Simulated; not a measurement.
# What PBE and r²SCAN cost for CsYZnTe3

The system is a crystal of composition CsYZnTe3. A run at the r²SCAN level (6 atoms, 6×6×6 k mesh) needed 74 s, on 1 thread of an Intel Xeon at 2.7 GHz. Every run below took under five minutes.

Cell: 6 atoms, space group R3m, edges of 6.264 Å, angles of 84.1°, 40.35 Å³ per atom. Single points with forces and stress, computed with an electronic-structure code. Settings: no spin polarisation.
- PBE (plane waves to 420 eV with PAW; 3×3×3 mesh): 2.6 s on 4 threads of an Intel Xeon at 2.7 GHz; gap 0.49 eV, pressure 0.0 GPa, largest force 0.076 eV/Å
- r²SCAN (plane waves to 500 eV with PAW; 6×6×6 mesh): 74 s on 1 thread of an Intel Xeon at 2.7 GHz; gap 0.67 eV, pressure −0.6 GPa, largest force 0.174 eV/Å

No cost ratio is given, since the runs differ in hardware and settings.

The r²SCAN run was launched with `dft run input.yaml --threads 1 --pin off --max-ram 2560MiB --backend cpu --events-out ev --progress --plain --runs-dir out`.

Each time is the wall time of a single run on a shared host, where other jobs can slow it. The program was a development build of December 2026, and later builds may differ in speed. Gaps are read on the k mesh, which can miss the band edges. The results hold for the settings shown, and need not be converged.
